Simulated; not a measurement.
# Timings for ZrPd2Zn: PBE and r²SCAN

The system is a crystal of composition ZrPd2Zn. A relaxation of cell and atoms at the r²SCAN level (4 atoms, 12×12×12 k mesh) finished in 1.9 min, on 1 thread of an Arm Neoverse V2. Every run below took under five minutes.

Starting cell: 4 atoms, space group Fm-3m, edges of 4.555 Å, angles of 60°, 16.71 Å³ per atom. Relaxations of cell and atoms, computed with an electronic-structure code. Settings: a 12×12×12 k mesh; no spin polarisation.

| Method | Basis | Relaxed volume (Å³/atom) | Gap (eV) | Wall time | Hardware |
| --- | --- | --- | --- | --- | --- |
| PBE | PAW, 420 eV | 16.69 | none | 38 s | 1 thread, Arm Neoverse V1 |
| r²SCAN | PAW, 500 eV | 16.30 | none | 1.9 min | 1 thread, Arm Neoverse V2 |

No ratio is drawn from the two times, since the runs differ in hardware and settings.

The r²SCAN run was launched with `dft run input.yaml --threads 1 --pin off --max-ram 2560MiB --backend cpu --events-out ev --progress --plain --runs-dir out`.

Each time is the wall time of a single run on a host shared with other jobs, which makes it rough. The times of the program are those of a development build of December 2026. Results belong to these settings; their convergence is not shown here.
